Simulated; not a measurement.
# How long does CCSD(T) take for GaBNH4F?

GaBNH4F has 8 atoms, and is taken here as neutral and with spin multiplicity 1. A run at the CCSD(T)/def2-SVP level (94 basis functions) finished in 5.7 s, on 2 threads of an Arm Neoverse V1.

Neighbour distances include: Ga–N 1.85 Å, B–F 1.34 Å, B–N 1.41 Å, Ga–H 1.55 to 1.56 Å. Single points, computed with an electronic-structure code. Each run used 2 threads of an Arm Neoverse V1.
- PBE0 (def2-TZVPD, 204 functions; also forces): 6.3 s; energy −2106.43410 hartree, HOMO–LUMO gap 7.18 eV, dipole 2.09 D
- MP2 (def2-TZVPP, 197 functions; 12 frozen orbitals): 3.3 s; energy −2105.13112 hartree, correlation energy −0.78947 hartree
- CCSD(T) (def2-SVP, 94 functions; 12 frozen orbitals): 5.7 s; energy −2104.56203 hartree, correlation energy −0.68829 hartree

No ratio to PBE0/def2-TZVPD is drawn for MP2/def2-TZVPP or CCSD(T)/def2-SVP, since the runs differ in settings.

Another geometry was used too. Neighbour distances include: Ga–N 1.85 Å, B–F 1.33 Å, B–N 1.40 Å, Ga–H 1.55 to 1.56 Å. Single point, run with an electronic-structure code. Settings: def2-SVP (94 functions); no search from other starts. r²SCAN-D4 took 1.6 s on 2 threads of an Arm Neoverse V1. Result: energy −2106.32184 hartree.

The CCSD(T)/def2-SVP run was launched with `dft run input.yaml --threads 2 --pin off --max-ram 4350MiB --events-out events.jsonl --progress --plain --runs-dir runs`.

Each time is the wall time of a single run on a host shared with other jobs, which makes it rough. The times of the program are those of a development build of December 2026. Unless noted, its times include a search for a lower state from other starts. The results hold for the settings shown, and need not be converged.
